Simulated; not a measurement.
The cost of calculations on Cd2TeCl2

Cd2TeCl2 has 5 atoms, and is taken here as neutral and with spin multiplicity 3, which need not be its ground state. A run at the PBE0-D4/def2-TZVP level (204 basis functions) finished in 9.5 s, on 4 threads of an Arm Neoverse V1. Every run below took under a minute.

Neighbour distances: Cd–Te 2.62 Å, Cd–Cd 3.60 Å, Cd–Cl 2.30 Å. Single points, computed with an electronic-structure code. Settings: def2-TZVP (204 functions); unrestricted; no search from other starts; core potential. Hardware for each run: 4 threads of an Arm Neoverse V1.

Method     Energy (hartree)  Wall time  Notes
PBE-D4     −1523.69255       4.8 s      started from an earlier run
r²SCAN-D4  −1524.21964       14 s       started from an earlier run
PBE0-D4    −1523.75775       9.5 s

No ratio to PBE-D4 is drawn for r²SCAN-D4 or PBE0-D4, because of different settings or a start from an earlier run.

The PBE0-D4 run was launched with:
    dft run in.yaml --threads 4 --pin off --events-out ev --progress --plain --max-ram 4787MiB

Times are wall-clock times, each measured once on a host shared with other jobs, which makes it rough. The times of the program are those of a development build of December 2026. The results hold for the settings shown, and need not be converged.
